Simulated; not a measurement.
# TiIr2Al at 2 levels of theory: results, times and hardware

The system is a crystal of composition TiIr2Al. A relaxation of cell and atoms at the r²SCAN level (4 atoms, 14×14×14 k mesh) finished in 4.4 min, on 1 thread of an Arm Neoverse V1.

Starting cell: 4 atoms, space group Fm-3m, edges of 4.331 Å, angles of 60°, 14.36 Å³ per atom. Relaxations of cell and atoms, run with an electronic-structure code. Settings: a 14×14×14 k mesh. Each run used 1 thread of an Arm Neoverse V1.

| Method | Basis | Relaxed volume (Å³/atom) | Gap (eV) | Net moment (μB) | Wall time | Notes |
| --- | --- | --- | --- | --- | --- | --- |
| PBE | PAW, 420 eV | 14.55 | none | – | 35 s | no spin polarisation |
| r²SCAN | PAW, 500 eV | 14.33 | none | 0.98 | 4.4 min | spin-polarised; also populations |

No cost ratio is given, since the runs differ in settings.

The r²SCAN run was launched with `dft run input.yaml --threads 1 --pin off --max-ram 2560MiB --backend cpu --events-out ev --progress --plain --runs-dir out`.

Each time is the wall time of a single run on a host shared with other jobs, which makes it rough. The times of the program are those of a development build of December 2026. With spin, its times can include a search for a lower state. Some runs may not have reached the lowest state. The results hold for the settings shown, and need not be converged.
